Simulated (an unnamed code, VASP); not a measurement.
Hg5CdTe6 at 2 levels of theory: results, times and hardware

The system is an interface cell of composition Hg5CdTe6. A run at the HSE06 level (12 atoms, 4×4×1 k mesh) finished in 7.7 s in the unnamed code, on one NVIDIA GB200 GPU and 8 threads of an Arm Neoverse V2.

Cell: 12 atoms, edges of 4.589, 4.589 and 22.576 Å, angles of 90°, 90° and 120°. Single point with forces, populations and analysis of states, computed with the unnamed code. Settings: plane waves to 420 eV with PAW; a 4×4×1 k mesh; no spin polarisation. HSE06 took 7.7 s on one NVIDIA GB200 GPU and 8 threads of an Arm Neoverse V2. Result: gap 0.17 eV, largest force 0.033 eV/Å.

The cell is the same as above. Single point with forces and stress, run with VASP 6.6.1. Settings: plane waves to 400 eV with PAW (Cd, Hg, Te); a 6×6×2 k mesh; no spin polarisation; PBEsol with 1 MPI rank on an Intel Xeon (Emerald Rapids). Result: no gap, largest force 0.013 eV/Å.

The HSE06 run was launched with:
    dft run in.yaml --threads 8 --pin off --max-ram 118750MiB --runs-dir r --events-out ev --progress --plain --backend cuda --devices 0, --max-vram 170GiB

Times are wall-clock times, each measured once on a shared host, where other jobs can slow it. Other jobs may have used the GPU too. The times of the unnamed code are those of a development build of December 2026. Gaps lie between the cell's highest filled and lowest empty level on the k mesh. Results belong to these settings; their convergence is not shown here.
